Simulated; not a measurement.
# SnBr2: results and run times by method

The system is a crystal of composition SnBr2. A run at the G₀W₀@PBE level (3 atoms, 4×4×4 k mesh) needed 29 min, on 2 threads of an Arm Neoverse V1.

Cell: 3 atoms, space group R-3m, edges of 6.786 Å, angles of 37°, 33.84 Å³ per atom. Single points, run with an electronic-structure code. Settings: no spin polarisation.
- PBE (plane waves to 420 eV with PAW; 8×8×8 mesh; also forces, stress and bands on a path): 4.6 s on 2 threads of an Arm Neoverse V1; gap 1.97 eV, pressure 1.6 GPa, largest force 0.040 eV/Å
- r²SCAN (plane waves to 500 eV with PAW; 8×8×8 mesh; also forces, stress and bands on a path): 11 s on 2 threads of an Arm Neoverse V1; gap 2.28 eV, pressure 0.7 GPa, largest force 0.019 eV/Å
- HSE06 (plane waves to 420 eV with PAW; 4×4×4 mesh; also forces, stress and bands on a path): 48 s on 4 threads of an Arm Neoverse V1; gap 2.72 eV, pressure 1.0 GPa, largest force 0.079 eV/Å
- G₀W₀@HSE06 (plane waves to 420 eV with PAW; 4×4×4 mesh; 381 empty bands; screening to 140 eV; contour deformation): 10 min on 2 threads of an Arm Neoverse V1; gap 3.46 eV
- G₀W₀@LDA (plane waves to 420 eV with PAW; 4×4×4 mesh; 381 empty bands; screening to 140 eV; contour deformation): 5.6 min on 2 threads of an Arm Neoverse V1; gap 3.02 eV
- G₀W₀@PBE (plane waves to 420 eV with PAW; 4×4×4 mesh; 701 empty bands; screening to 210 eV; contour deformation): 29 min on 2 threads of an Arm Neoverse V1; gap 3.16 eV

No ratio to PBE is drawn for the higher levels, since the runs differ in hardware or settings. The 3.46 eV of G₀W₀@HSE06 is a quasiparticle gap; its starting point has 2.72 eV.

The G₀W₀@PBE run was launched with `dft run input.yaml --threads 2 --pin off --max-ram 3686MiB --backend cpu --events-out ev --progress --plain --runs-dir out`.

Each time is the wall time of a single run on a shared host, where other jobs can slow it. The program was a development build of December 2026, and later builds may differ in speed. Gaps are read on the k mesh, which can miss the band edges. Results belong to these settings; their convergence is not shown here.
